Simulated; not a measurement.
# Timings for C2H3FS: HF and r²SCAN

C2H3FS (SMILES C=CSF) has 7 atoms, and is taken here as neutral and with spin multiplicity 1. A run at the r²SCAN-D4/def2-SVP level (75 basis functions) took 0.91 s, on 1 thread of an Intel Xeon 6975P-C (Granite Rapids). Every run below took under ten seconds.

Neighbour distances: S–F 1.65 Å, C–S 1.74 Å, C–C 1.32 Å, C–H 1.07 to 1.08 Å. Single points, computed with an electronic-structure code. Hardware for each run: 1 thread of an Intel Xeon 6975P-C (Granite Rapids).
- r²SCAN-D4 (def2-SVP, 75 functions; no search from other starts): 0.91 s; energy −575.60708 hartree
- HF (STO-3G, 27 functions): 0.10 s; energy −567.68507 hartree

No cost ratio is given, since the runs differ in settings.

The r²SCAN-D4/def2-SVP run was launched with `dft run input.yaml --threads 1 --pin off --max-ram 2610MiB --events-out events.jsonl --progress --plain --runs-dir runs`.

Each time is the wall time of a single run on a host shared with other jobs, which makes it rough. The times of the program are those of a development build of December 2026. Unless noted, its times include a search for a lower state from other starts. The results hold for the settings shown, and need not be converged.
